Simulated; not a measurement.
# What PBE and CCSD(T) cost for CH3Cl3

CH3Cl3 (SMILES ClC(Cl)Cl.[H][H]) has 7 atoms, and is taken here as neutral and with spin multiplicity 1. A run at the CCSD(T)/def2-TZVPPD level (241 basis functions) finished in 2.0 min, on 4 threads of an Arm Neoverse V1. Every run below took under five minutes.

Neighbour distances: C–Cl 1.76 Å, C–H 1.08 Å, H–H 0.75 Å. No bond of normal length joins H2 and CHCl3, which come within 3.46 Å. Single points, run with an electronic-structure code. Each one ran with 4 threads of an Arm Neoverse V1.

| Method | Basis | Energy (hartree) | Correlation energy (hartree) | Wall time | Notes |
| --- | --- | --- | --- | --- | --- |
| BLYP-D4 | def2-TZVPPD (241 functions) | −1420.51167 | – | 2.7 s |  |
| PBE-D4 | def2-TZVPPD (241 functions) | −1419.91921 | – | 2.1 s |  |
| B97M-V | def2-TZVPPD (241 functions) | −1420.16717 | – | 12 s |  |
| r²SCAN-D4 | def2-TZVPPD (241 functions) | −1420.41261 | – | 5.5 s |  |
| HF | STO-3G (35 functions) | −1402.80938 | – | 0.10 s |  |
| B3LYP-D4 | def2-TZVPPD (241 functions) | −1420.58489 | – | 3.4 s |  |
| HSE06-D4 | def2-TZVPPD (241 functions) | −1420.00388 | – | 5.5 s |  |
| ωB97M-V | def2-TZVPPD (241 functions) | −1420.43453 | – | 10 s |  |
| B2PLYP | def2-TZVPPD (241 functions) | −1420.10060 | – | 6.0 s | 16 frozen orbitals |
| MP2 | def2-QZVPPD (399 functions) | −1418.99724 | −0.84534 | 15 s | 16 frozen orbitals |
| CCSD(T) | def2-TZVPPD (241 functions) | −1418.98276 | −0.86992 | 2.0 min | 16 frozen orbitals |

With matching settings and hardware, ωB97M-V/def2-TZVPPD took about 4.7 times as long as PBE-D4/def2-TZVPPD, B2PLYP/def2-TZVPPD about 2.8 times and CCSD(T)/def2-TZVPPD about 57 times. No ratio to PBE-D4/def2-TZVPPD is drawn for MP2/def2-QZVPPD, since the runs differ in settings.

The CCSD(T)/def2-TZVPPD run was launched with `dft run in.yaml --threads 4 --pin off --events-out ev --progress --plain --max-ram 9574MiB`.

Each time is the wall time of a single run on a shared host, where other jobs can slow it. The times of the program are those of a development build of December 2026. Unless noted, its times include a search for a lower state from other starts. The results hold for the settings shown, and need not be converged.
